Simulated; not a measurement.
# The cost of calculations on GaGeSiHO

GaGeSiHO has 5 atoms, and is taken here with a charge of +1 and with spin multiplicity 2. A run at the r²SCAN-D4/def2-SVP level (101 basis functions) needed 5.7 s, on 2 threads of an Arm Neoverse V2.

Neighbour distances: Ge–Si 2.83 Å, Ge–O 1.96 Å, Si–O 1.57 Å, Ge–H 1.77 Å. No bond of normal length joins Ga and GeSiHO, which come within 2.49 Å. Single points, computed with an electronic-structure code. Settings: unrestricted. Each run used 2 threads of an Arm Neoverse V2.

| Method | Basis | Energy (hartree) | Wall time | Notes |
| --- | --- | --- | --- | --- |
| r²SCAN-D4 | def2-SVP (101 functions) | −4366.16797 | 5.7 s | no search from other starts |
| HF | STO-3G (51 functions) | −4312.53990 | 18 s |  |

No cost ratio is given, since the runs differ in settings. ⟨S²⟩ of the unrestricted determinant reaches 1.82, against 0.75 for a pure spin state.

The r²SCAN-D4/def2-SVP run was launched with `dft run input.yaml --threads 2 --pin off --max-ram 4350MiB --events-out events.jsonl --progress --plain --runs-dir runs`.

Times are wall-clock times, each measured once on a host shared with other jobs, which makes it rough. The times of the program are those of a development build of December 2026. Unless noted, its times include a search for a lower state from other starts. Results belong to these settings; their convergence is not shown here.
